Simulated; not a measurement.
# What PBE and HSE06 cost for Si20C20AsH3

The system is a slab of composition Si20C20AsH3. A run at the HSE06-D3(BJ) level (44 atoms, 3×2×1 k mesh) finished in 6.7 min, on 4 threads of an Intel Xeon Platinum 8259CL (Cascade Lake).

Cell: 44 atoms, edges of 6.166, 8.720 and 21.666 Å, angles of 90°. Single points, run with an electronic-structure code. Settings: a 3×2×1 k mesh; no spin polarisation.

| Method | Basis | Gap (eV) | Largest force (eV/Å) | Wall time | Hardware | Notes |
| --- | --- | --- | --- | --- | --- | --- |
| LDA | PAW, 420 eV | 0.01 | 3.539 | 20 s | 4 threads, Intel Xeon Platinum 8259CL (Cascade Lake) | also forces |
| PBE | PAW, 420 eV | 0.02 | 3.337 | 20 s | 4 threads, Intel Xeon Platinum 8259CL (Cascade Lake) | also forces |
| r²SCAN | PAW, 500 eV | 0.10 | 3.800 | 52 s | 4 threads, Intel Xeon Platinum 8259CL (Cascade Lake) | also forces |
| HSE06-D3(BJ) | PAW, 420 eV | 0.56 | – | 6.7 min | 4 threads, Intel Xeon Platinum 8259CL (Cascade Lake) |  |
| HSE06-D3(BJ) | PAW, 420 eV | 0.56 | – | 35 s | 1 × NVIDIA H100 + 2 threads, AMD EPYC 7R13 (Zen 3) |  |

No ratio to PBE is drawn for r²SCAN, HSE06-D3(BJ) (CPU) or HSE06-D3(BJ) (GPU), since the runs differ in hardware or settings. The gap is 0.54 eV wider with HSE06-D3(BJ) (CPU) than with PBE. The forces show that the atoms are well away from equilibrium.

The HSE06-D3(BJ) (CPU) run was launched with `dft run input.yaml --threads 4 --pin off --max-ram 8192MiB --backend cpu --events-out ev --progress --plain --runs-dir out`.

Each time is the wall time of a single run on a shared host, where other jobs can slow it. Other jobs may have used the GPU too. The times of the program are those of a development build of December 2026. Gaps lie between the cell's highest filled and lowest empty level on the k mesh. Results belong to these settings; their convergence is not shown here.
